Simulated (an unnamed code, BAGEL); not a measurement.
# The cost of calculations on GaSiH5O

GaSiH5O has 8 atoms, and is taken here with a charge of +1 and with spin multiplicity 2. A run at the B2PLYP/STO-3G level (37 basis functions) finished in 13 s in the unnamed code, on 2 threads of an Arm Neoverse V1.

Neighbour distances include: Ga–Si 2.37 Å, Ga–O 2.14 Å, Si–O 1.76 Å, Ga–H 1.58 Å. Single point, run with BAGEL 1.2.2. Settings: 6-31G* (74 functions); restricted open-shell; density fitting with qzvpp-jkfit. HF took 3.0 s on 1 thread of an Intel Xeon 6975P-C (Granite Rapids). Result: energy −2289.31038 hartree.

Another geometry was used too. Neighbour distances include: Ga–Si 2.55 Å, Si–O 1.61 Å, Ga–H 1.42 to 1.59 Å, Si–H 1.46 to 1.51 Å. The geometry need not be a minimum. Single point with forces, run with the unnamed code. Settings: STO-3G (37 functions); unrestricted; density fitting. B2PLYP (15 frozen orbitals) took 13 s on 2 threads of an Arm Neoverse V1. Result: energy −2264.72197 hartree.

The B2PLYP/STO-3G run was launched with `dft run in.yaml --threads 2 --pin off --events-out ev --progress --plain --max-ram 4352MiB`.

Times are wall-clock times, each measured once on a shared host, where other jobs can slow it. The times of the unnamed code are those of a development build of December 2026. Unless noted, its times include a search for a lower state from other starts. The results hold for the settings shown, and need not be converged.
